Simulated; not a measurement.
# What r²SCAN and CCSD(T) cost for C4H6FNO

C4H6FNO (SMILES OC1=CC(F)CN1) has 13 atoms, and is taken here as neutral and with spin multiplicity 1. A run at the CCSD(T)/def2-SVP level (128 basis functions) needed 48 s, on 2 threads of an Arm Neoverse V1. Every run below took under a minute.

Neighbour distances include: C–F 1.41 Å, C–O 1.34 Å, C–N 1.40 to 1.47 Å, C–C 1.35 to 1.54 Å. Single points, run with an electronic-structure code. Each run used 2 threads of an Arm Neoverse V1.
- MP2 (def2-TZVPP, 301 functions; 7 frozen orbitals): 14 s; energy −385.18103 hartree, correlation energy −1.33617 hartree
- CCSD(T) (def2-SVP, 128 functions; 7 frozen orbitals): 48 s; energy −384.53187 hartree, correlation energy −1.14151 hartree

No cost ratio is given, since the runs differ in settings.

Another geometry was used too. Neighbour distances include: C–F 1.40 Å, C–O 1.35 Å, C–N 1.39 to 1.46 Å, C–C 1.34 to 1.54 Å. Single point, computed with an electronic-structure code. Settings: def2-SVP (128 functions); no search from other starts. r²SCAN-D4 took 2.9 s on 2 threads of an Arm Neoverse V1. Result: energy −385.33491 hartree, HOMO–LUMO gap 5.41 eV.

The CCSD(T)/def2-SVP run was launched with `dft run input.yaml --threads 2 --pin off --max-ram 5220MiB --events-out events.jsonl --progress --plain --runs-dir runs`.

Times are wall-clock times, each measured once on a shared host, where other jobs can slow it. The times of the program are those of a development build of December 2026. Unless noted, its times include a search for a lower state from other starts. Results belong to these settings; their convergence is not shown here.
